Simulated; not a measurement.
# The cost of calculations on TeSe

The system is a crystal of composition TeSe. A relaxation of cell and atoms at the r²SCAN+rVV10 level (8 atoms, 2×6×6 k mesh) finished in 5.0 min, on 2 threads of an AMD EPYC 7R13 (Zen 3).

Starting cell: 8 atoms, space group Immm, edges of 11.443, 4.497 and 4.082 Å, angles of 90°, 26.26 Å³ per atom. Relaxation of cell and atoms, run with an electronic-structure code. Settings: plane waves to 500 eV with PAW; a 2×6×6 k mesh; no spin polarisation. r²SCAN+rVV10 took 5.0 min on 2 threads of an AMD EPYC 7R13 (Zen 3). Result: relaxed volume 26.97 Å³/atom, no gap.

Starting cell: 8 atoms, space group Pnma, edges of 12.233, 4.088 and 5.132 Å, angles of 90°, 32.08 Å³ per atom. Relaxation of cell and atoms, run with an electronic-structure code. Settings: plane waves to 420 eV with PAW; a 2×6×4 k mesh; no spin polarisation. PBEsol took 4.8 min on 2 threads of an AMD EPYC 7R13 (Zen 3). Result: relaxed volume 26.26 Å³/atom, no gap.

The r²SCAN+rVV10 run was launched with `dft run input.yaml --threads 2 --pin off --max-ram 29491MiB --backend cpu --events-out ev --progress --plain --runs-dir out`.

Times are wall-clock times, each measured once on a shared host, where other jobs can slow it. The program was a development build of December 2026, and later builds may differ in speed. Results belong to these settings; their convergence is not shown here.
